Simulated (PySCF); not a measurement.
C3HBF2O2 at 3 levels of theory: results, times and hardware

C3HBF2O2 (SMILES O=C(O)C#CB(F)F) has 9 atoms, and is taken here as neutral and with spin multiplicity 1. An NMR calculation at the PBE0/pcSseg-1 level (141 basis functions) finished in 11 s in PySCF, on 1 thread of an Arm Neoverse V1. Every run below took under a minute.

Neighbour distances include: C–O 1.20 to 1.33 Å, B–F 1.31 Å, C–C 1.21 to 1.45 Å, B–C 1.52 Å. NMR calculations, computed with PySCF 2.14.0 (with in-house routines). Settings: density fitting. Each run used 1 thread of an Arm Neoverse V1.

Method  Basis                     Mean C shielding (ppm)  Mean H shielding (ppm)  HOMO–LUMO gap (eV)  Wall time  Notes
BP86    MINI (41 functions)       150.2                   22.23                   3.89                3.0 s
PW91    STO-3G (41 functions)     149.0                   26.55                   4.15                5.5 s      also field gradients and a triplet excitation
PBE0    pcSseg-1 (141 functions)  71.7                    25.17                   6.94                11 s       also field gradients

No ratio to BP86/MINI is drawn for PBE0/pcSseg-1, since the runs differ in settings.

Times are wall-clock times, each measured once on a host shared with other jobs, which makes it rough. The results hold for the settings shown, and need not be converged.
